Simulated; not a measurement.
# Timings for TiMo17S36: PBE, r²SCAN and more

The system is a supercell of composition TiMo17S36 with a charge of −1 per cell. A run at the r²SCAN level (54 atoms, 1×1×1 shifted k mesh) needed 16 s, on one NVIDIA H100 GPU and 2 threads of an AMD EPYC 7R13 (Zen 3). Every run below took under a minute.

Cell: 54 atoms, edges of 9.367, 9.367 and 12.083 Å, angles of 90°, 90° and 120°, 17.00 Å³ per atom. Single points with forces, run with an electronic-structure code. Settings: a 1×1×1 shifted k mesh; spin-polarised; total moment held. Each one ran with one NVIDIA H100 GPU and 2 threads of an AMD EPYC 7R13 (Zen 3).

| Method | Basis | Gap (eV) | Largest force (eV/Å) | Net moment (μB) | Wall time |
| --- | --- | --- | --- | --- | --- |
| LDA | PAW (an earlier set), 420 eV | 0.09 | 0.405 | 1.00 | 9.9 s |
| PBE | PAW (an earlier set), 550 eV | 0.16 | 0.012 | 1.00 | 9.5 s |
| r²SCAN | PAW (an earlier set), 500 eV | 0.26 | 0.218 | 1.00 | 16 s |

No ratio to PBE is drawn for r²SCAN, since the runs differ in settings.

Times are wall-clock times, each measured once on a shared host, where other jobs can slow it. Other jobs may have used the GPU too. The times of the program are those of a development build of December 2026. With spin, its times can include a search for a lower state. Gaps lie between the cell's highest filled and lowest empty level on the k mesh. The 1×1×1 mesh is coarse, and a denser one would cost more. Some runs may not have reached the lowest state. The results hold for the settings shown, and need not be converged.
